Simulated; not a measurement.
# How long does CCSD(T) take for C3H7AlGe?

C3H7AlGe (SMILES [CH3][Ge]1([AlH2])[CH]=[CH]1) has 12 atoms, and is taken here as neutral and with spin multiplicity 1. A run at the CCSD(T)/def2-TZVPP level (281 basis functions) took 2.0 min, on 4 threads of an AMD EPYC 9R45 (Zen 5). Every run below took under five minutes.

Neighbour distances include: Al–Ge 2.44 Å, Ge–C 1.95 to 1.96 Å, C–C 1.31 Å, Al–H 1.59 Å. Single points, run with an electronic-structure code. Each one ran with 4 threads of an AMD EPYC 9R45 (Zen 5).

| Method | Basis | Energy (hartree) | Correlation energy (hartree) | HOMO–LUMO gap (eV) | Dipole (D) | Wall time | Notes |
| --- | --- | --- | --- | --- | --- | --- | --- |
| LDA | def2-TZVPP (281 functions) | −2432.59172 | – | 2.82 | – | 0.95 s |  |
| revPBE-D4 | def2-TZVPP (281 functions) | −2437.71004 | – | 2.93 | – | 1.5 s |  |
| B97M-V | def2-TZVPP (281 functions) | −2437.49229 | – | 3.14 | – | 4.9 s |  |
| r²SCAN-D4 | def2-TZVPP (281 functions) | −2437.82048 | – | 3.30 | 0.75 | 2.8 s | also forces |
| CAM-B3LYP-D4 | def2-TZVPP (281 functions) | −2437.98546 | – | 6.64 | – | 3.1 s |  |
| HSE06-D4 | def2-TZVPP (281 functions) | −2437.39814 | – | 3.80 | – | 3.0 s |  |
| PBE0-D4 | def2-TZVPP (281 functions) | −2437.41142 | – | 4.55 | – | 3.3 s |  |
| PBE-QIDH | def2-TZVPP (281 functions) | −2436.96750 | – | – | – | 3.5 s | 17 frozen orbitals |
| MP2 | def2-QZVPP (540 functions) | −2436.10739 | −1.13073 | – | – | 17 s | 17 frozen orbitals |
| RPA@PBE | def2-TZVPP (281 functions) | −2436.23317 | −1.37824 | – | – | 4.1 s | 17 frozen orbitals |
| CCSD(T) | def2-TZVPP (281 functions) | −2435.83140 | −0.90818 | – | – | 2.0 min | 17 frozen orbitals |

On like hardware and at like settings, PBE-QIDH/def2-TZVPP took about 2.3 times as long as revPBE-D4/def2-TZVPP, RPA@PBE/def2-TZVPP about 2.7 times and CCSD(T)/def2-TZVPP about 79 times. No ratio to revPBE-D4/def2-TZVPP is drawn for r²SCAN-D4/def2-TZVPP or MP2/def2-QZVPP, since the runs differ in settings.

The CCSD(T)/def2-TZVPP run was launched with `dft run in.yaml --threads 4 --pin off --events-out ev --progress --plain --max-ram 10444MiB`.

Times are wall-clock times, each measured once on a shared host, where other jobs can slow it. The program was a development build of December 2026, and later builds may differ in speed. Unless noted, its times include a search for a lower state from other starts. The results hold for the settings shown, and need not be converged.
